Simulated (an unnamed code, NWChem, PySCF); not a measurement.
# How long does CCSD(T) take for CH7BSi?

CH7BSi (SMILES BC[SiH3]) has 10 atoms, and is taken here as neutral and with spin multiplicity 1. A run at the CCSD(T)/def2-TZVPP level (202 basis functions) needed 42 s in the unnamed code, on 2 threads of an Arm Neoverse V1.

Neighbour distances include: Si–C 1.90 Å, B–C 1.53 Å, Si–H 1.49 Å, C–H 1.09 Å. Single points, computed with the unnamed code. Each one ran with 2 threads of an Arm Neoverse V1.

| Method | Basis | Energy (hartree) | Correlation energy (hartree) | HOMO–LUMO gap (eV) | Dipole (D) | Wall time | Notes |
| --- | --- | --- | --- | --- | --- | --- | --- |
| LDA | def2-TZVPP (202 functions) | −354.78350 | – | 5.03 | – | 1.3 s |  |
| revPBE-D4 | def2-TZVPP (202 functions) | −356.60304 | – | 5.42 | – | 2.2 s |  |
| B97M-V | def2-TZVPP (202 functions) | −356.60665 | – | 5.98 | – | 11 s |  |
| r²SCAN-D4 | def2-TZVPP (202 functions) | −356.59425 | – | 6.03 | 0.99 | 4.7 s | also forces |
| HSE06-D4 | def2-TZVPP (202 functions) | −356.44440 | – | 6.89 | – | 2.9 s |  |
| PBE0-D4 | def2-TZVPP (202 functions) | −356.45667 | – | 7.68 | – | 2.6 s |  |
| r²SCAN0-D4 | def2-TZVPP (202 functions) | −356.58948 | – | 8.08 | – | 4.5 s |  |
| B2PLYP | def2-TZVPP (202 functions) | −356.47526 | – | – | – | 4.7 s | 7 frozen orbitals |
| MP2 | def2-QZVPP (394 functions) | −356.03099 | −0.43897 | – | – | 18 s | 7 frozen orbitals |
| RPA@PBE | def2-TZVPP (202 functions) | −356.32482 | −0.78080 | – | – | 4.5 s | 7 frozen orbitals |
| CCSD(T) | def2-TZVPP (202 functions) | −356.05739 | −0.47785 | – | – | 42 s | 7 frozen orbitals |

At the same numerical settings on the same kind of machine, B2PLYP/def2-TZVPP took about 3.6 times as long as LDA/def2-TZVPP, RPA@PBE/def2-TZVPP about 3.4 times and CCSD(T)/def2-TZVPP about 32 times. No ratio to LDA/def2-TZVPP is drawn for r²SCAN-D4/def2-TZVPP or MP2/def2-QZVPP, since the runs differ in settings.

Another geometry was used too. Neighbour distances include: Si–C 1.92 Å, B–C 1.54 Å, Si–H 1.46 to 1.47 Å, C–H 1.09 Å. The geometry need not be a minimum. Single points, computed with PySCF 2.14.0.

| Method | Basis | Energy (hartree) | Correlation energy (hartree) | HOMO–LUMO gap (eV) | Dipole (D) | Hardware | Notes |
| --- | --- | --- | --- | --- | --- | --- | --- |
| BLYP | def2-SVP (81 functions) | −356.42511 | – | 5.42 | 0.90 | 1 thread, AMD EPYC 7R13 (Zen 3) |  |
| MP2 | Roos-DZ (136 functions) | −356.50815 | −0.36518 | – | – | 1 thread, Arm Neoverse V2 | 7 frozen orbitals; sfX2C |

The geometry is the same as just above. Single points, computed with NWChem 7.3.0. Hardware for each run: 1 thread of an AMD EPYC 9R45 (Zen 5).

| Method | Basis | Energy (hartree) | Correlation energy (hartree) | HOMO–LUMO gap (eV) | Dipole (D) | Notes |
| --- | --- | --- | --- | --- | --- | --- |
| B3LYP | 6-31G* (63 functions) | −356.64475 | – | 7.38 | 0.83 | Cartesian functions; also forces |
| CCSD(T) | def2-SVP (81 functions) | −355.80119 | −0.39751 | – | – | 7 frozen orbitals |

The CCSD(T)/def2-TZVPP run was launched with `dft run in.yaml --threads 2 --pin off --events-out ev --progress --plain --max-ram 4352MiB`.

Each time is the wall time of a single run on a shared host, where other jobs can slow it. The unnamed code was a development build of December 2026, and later builds may differ in speed. Unless noted, its times include a search for a lower state from other starts. Results belong to these settings; their convergence is not shown here.
